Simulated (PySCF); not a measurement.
# How long does PBE0 take for C4H7P?

C4H7P (SMILES C#CP(C)C) has 12 atoms, and is taken here as neutral and with spin multiplicity 1. A TDDFT calculation at the PBE0/def2-SVPD level (160 basis functions) needed 11 s in PySCF, on 1 thread of an Intel Xeon 6975P-C (Granite Rapids). Every run below took under a minute.

Neighbour distances: C–P 1.77 to 1.86 Å, C–C 1.20 Å, C–H 1.05 to 1.09 Å. TDDFT calculation with polarisability, computed with PySCF 2.14.0 (with in-house routines). Settings: def2-SVPD (160 functions); density fitting. PBE0 (6 singlets and 2 triplets) took 11 s on 1 thread of an Intel Xeon 6975P-C (Granite Rapids). Result: lowest singlet excitation 5.39 eV, HOMO–LUMO gap 6.87 eV.

Another geometry was used too. Neighbour distances: C–P 1.78 to 1.85 Å, C–C 1.22 Å, C–H 1.08 to 1.10 Å. TDDFT calculation with polarisability, run with PySCF 2.14.0 (with in-house routines). Settings: def2-SVPD (160 functions); density fitting; continuum solvent, dichloromethane. ωB97X-D (6 singlets) took 13 s on 1 thread of an Arm Neoverse V2. Result: lowest singlet excitation 5.36 eV, HOMO–LUMO gap 10.28 eV.

Each time is the wall time of a single run on a shared host, where other jobs can slow it. The results hold for the settings shown, and need not be converged.
